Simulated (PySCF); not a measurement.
# C7H9BO3: results and run times by method

C7H9BO3 (SMILES B1OCCC(c2ccco2)O1) has 20 atoms, and is taken here as neutral and with spin multiplicity 1. An NMR calculation at the PBE0/pcSseg-1 level (232 basis functions) finished in 55 s in PySCF, on 1 thread of an Arm Neoverse V2. Every run below took under five minutes.

Neighbour distances include: C–O 1.35 to 1.41 Å, B–O 1.36 Å, C–C 1.36 to 1.52 Å, C–H 1.09 to 1.11 Å. NMR calculations, run with PySCF 2.14.0 (with in-house routines). Settings: density fitting. Each one ran with 1 thread of an Arm Neoverse V2.

| Method | Basis | Mean C shielding (ppm) | Mean H shielding (ppm) | HOMO–LUMO gap (eV) | Wall time | Notes |
| --- | --- | --- | --- | --- | --- | --- |
| PBE | pcSseg-2 (522 functions) | 76.5 | 26.42 | 4.63 | 4.0 min |  |
| PBE0 | pcSseg-1 (232 functions) | 84.3 | 26.51 | 6.75 | 55 s | continuum solvent, chloroform; also field gradients |

No ratio is drawn from the two times, since the runs differ in settings.

Each time is the wall time of a single run on a host shared with other jobs, which makes it rough. Results belong to these settings; their convergence is not shown here.
